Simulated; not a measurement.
# B5As5H18: results and run times by method

B5As5H18 has 28 atoms, and is taken here as neutral and with spin multiplicity 1. A run at the RPA@PBE/def2-SVP level (320 basis functions) took 42 s, on 4 threads of an Arm Neoverse V2, building on an earlier run. Every run below took under a minute.

Neighbour distances: B–As 2.05 to 2.07 Å, As–H 1.52 to 1.54 Å, B–H 1.22 Å. Single points, computed with an electronic-structure code. Settings: no search from other starts. Hardware for each run: 4 threads of an Arm Neoverse V2.

| Method | Basis | Energy (hartree) | Correlation energy (hartree) | HOMO–LUMO gap (eV) | Dipole (D) | Wall time | Notes |
| --- | --- | --- | --- | --- | --- | --- | --- |
| PBE-D4 | def2-SVP (320 functions) | −11311.14835 | – | 5.08 | – | 9.0 s | started from an earlier run |
| r²SCAN-D4 | def2-SVP (320 functions) | −11312.94158 | – | 5.55 | – | 19 s | started from an earlier run |
| HF | 6-31G (216 functions) | −11303.02460 | – | 12.83 | – | 8.0 s |  |
| B3LYP-D4 | 6-31G (216 functions) | −11312.94723 | – | 6.89 | – | 12 s |  |
| PBE0-D4 | def2-SVP (320 functions) | −11311.54173 | – | 6.93 | 4.51 | 26 s | started from an earlier run; also forces |
| MP2 | def2-SVP (320 functions) | −11305.15887 | −1.73703 | – | – | 28 s | 50 frozen orbitals; started from an earlier run |
| RPA@PBE | def2-SVP (320 functions) | −11306.06580 | −2.77426 | – | – | 42 s | 50 frozen orbitals; started from an earlier run |

On like hardware and at like settings, B3LYP-D4/6-31G took about 1.4 times as long as HF/6-31G. No ratio to HF/6-31G is drawn for PBE0-D4/def2-SVP, MP2/def2-SVP or RPA@PBE/def2-SVP, since the runs differ in settings.

The RPA@PBE/def2-SVP run was launched with `dft run in.yaml --threads 4 --pin off --events-out ev --progress --plain --max-ram 6963MiB`.

Times are wall-clock times, each measured once on a host shared with other jobs, which makes it rough. The times of the program are those of a development build of December 2026. The results hold for the settings shown, and need not be converged.
